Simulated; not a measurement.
# The cost of calculations on CHClGa

CHClGa has 4 atoms, and is taken here as neutral and with spin multiplicity 2. A run at the CCSDT(Q)/cc-pVDZ level (64 basis functions) needed 2.8 min, on 1 thread of an Arm Neoverse V1.

Neighbour distances: Ga–Cl 2.14 Å, Ga–C 1.93 Å, Ga–H 1.55 Å. Single points, computed with an electronic-structure code. Each run used 1 thread of an Arm Neoverse V1.

| Method | Basis | Energy (hartree) | Correlation energy (hartree) | Wall time | Notes |
| --- | --- | --- | --- | --- | --- |
| PBE | cc-pVDZ (64 functions) | −2423.03189 | – | 17 s | unrestricted |
| B97M-V | cc-pVDZ (64 functions) | −2423.08255 | – | 56 s | unrestricted |
| r²SCAN | cc-pVDZ (64 functions) | −2423.50846 | – | 33 s | unrestricted |
| HF | cc-pVDZ (64 functions) | −2421.06415 | – | 9.5 s | unrestricted |
| B3LYP | cc-pVDZ (64 functions) | −2423.63525 | – | 13 s | unrestricted |
| PBE0 | cc-pVDZ (64 functions) | −2423.11787 | – | 13 s | unrestricted |
| ωB97M-V | cc-pVDZ (64 functions) | −2423.42537 | – | 52 s | unrestricted |
| B2PLYP | cc-pVDZ (64 functions) | −2422.96347 | – | 16 s | 20 frozen orbitals; unrestricted |
| RPA@PBE | cc-pVDZ (64 functions) | −2421.49670 | −0.47996 | 24 s | 20 frozen orbitals; unrestricted |
| SC-NEVPT2(3,6) | 6-31G (53 functions) | −2420.81282 | – | 10 s | frozen core; restricted open-shell |
| CCSD(T) | cc-pVDZ (64 functions) | −2421.39022 | −0.32607 | 1.8 min | 15 frozen orbitals; unrestricted |
| CCSDT(Q) | cc-pVDZ (64 functions) | −2421.36328 | −0.31852 | 2.8 min | 20 frozen orbitals; restricted open-shell |

No ratio to PBE/cc-pVDZ is drawn for the higher levels, because of different settings or searches for a lower state. ⟨S²⟩ of the unrestricted determinant reaches 1.49, against 0.75 for a pure spin state.

The CCSDT(Q)/cc-pVDZ run was launched with `dft run in.yaml --threads 1 --pin off --events-out ev --progress --plain --max-ram 2393MiB`.

Each time is the wall time of a single run on a shared host, where other jobs can slow it. The program was a development build of December 2026, and later builds may differ in speed. Unless noted, its times include a search for a lower state from other starts. Results belong to these settings; their convergence is not shown here.
